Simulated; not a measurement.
GeSe2: results and run times by method

GeSe2 has 3 atoms, and is taken here with a charge of +1 and with spin multiplicity 2. A run at the CCSD(T)/def2-SVP level (96 basis functions) finished in 7.5 s, on 4 threads of an Arm Neoverse V1, building on an earlier run.

Neighbour distances: Se–Se 2.28 Å, Ge–Se 2.43 Å. Single points, computed with an electronic-structure code. Settings: unrestricted; no search from other starts; started from an earlier run. Hardware for each run: 4 threads of an Arm Neoverse V1.

Method     Basis                      Energy (hartree)  Correlation energy (hartree)  Wall time  Notes
PBE-D4     def2-TZVP (144 functions)  −6878.86803       –                             2.8 s      also forces
r²SCAN-D4  def2-TZVP (144 functions)  −6879.85089       –                             7.5 s
HF         def2-TZVP (144 functions)  −6874.84647       –                             4.3 s
B3LYP-D4   def2-TZVP (144 functions)  −6880.00456       –                             4.9 s
PBE0-D4    def2-TZVP (144 functions)  −6879.05969       –                             5.0 s
ωB97X-V    def2-TZVP (144 functions)  −6879.23405       –                             12 s
PBE-QIDH   def2-TZVP (144 functions)  −6878.07986       –                             7.5 s      27 frozen orbitals
MP2        def2-TZVP (144 functions)  −6875.57239       −0.72592                      5.0 s      27 frozen orbitals
RPA@PBE    def2-TZVP (144 functions)  −6875.86605       −1.08169                      3.8 s      27 frozen orbitals
CCSD(T)    def2-SVP (96 functions)    −6874.64976       −0.67101                      7.5 s      27 frozen orbitals

No ratio to PBE-D4/def2-TZVP is drawn for the higher levels, since the runs differ in settings.

The CCSD(T)/def2-SVP run was launched with:
    dft run in.yaml --threads 4 --pin off --events-out ev --progress --plain --max-ram 3916MiB

Each time is the wall time of a single run on a shared host, where other jobs can slow it. The program was a development build of December 2026, and later builds may differ in speed. The results hold for the settings shown, and need not be converged.
